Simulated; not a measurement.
# Ba8ZrSn7O24 at 2 levels of theory: results, times and hardware

The system is a periodic cell of composition Ba8ZrSn7O24. A run at the HSE06 level (40 atoms, 1×1×1 shifted k mesh) needed 18 s, on one NVIDIA H100 GPU and 2 threads of an AMD EPYC 7R13 (Zen 3). Every run below took under a minute.

Cell: 40 atoms, edges of 8.258 Å, angles of 90°, 14.08 Å³ per atom. Single point with forces, populations and analysis of states, run with an electronic-structure code. Settings: plane waves to 420 eV with PAW; a 1×1×1 shifted k mesh; no spin polarisation; symmetry off. HSE06 took 18 s on one NVIDIA H100 GPU and 2 threads of an AMD EPYC 7R13 (Zen 3). Result: gap 4.75 eV, largest force 0.171 eV/Å.

Starting cell: 40 atoms, edges of 8.258 Å, angles of 90°, 14.08 Å³ per atom. Its atoms' positions may differ from those above. Relaxation of the atoms and part of the cell, computed with an electronic-structure code. Further output: populations. Settings: plane waves to 420 eV with PAW; a 1×1×1 shifted k mesh; no spin polarisation; symmetry off. PBEsol took 11 s on one NVIDIA H100 GPU and 2 threads of an AMD EPYC 7R13 (Zen 3). Result: relaxed volume 14.08 Å³/atom, gap 3.01 eV.

A busy host probably lengthened the run of PBEsol.

The HSE06 run was launched with `dft run in.yaml --threads 2 --pin off --max-ram 20900MiB --runs-dir r --events-out ev --progress --plain --backend cuda --devices 0, --max-vram 18GiB`.

Each time is the wall time of a single run on a shared host, where other jobs can slow it. Other jobs may have used the GPU too. The program was a development build of December 2026, and later builds may differ in speed. Gaps are read on the k mesh, which can miss the band edges. The 1×1×1 mesh is coarse, and a denser one would cost more. Results belong to these settings; their convergence is not shown here.
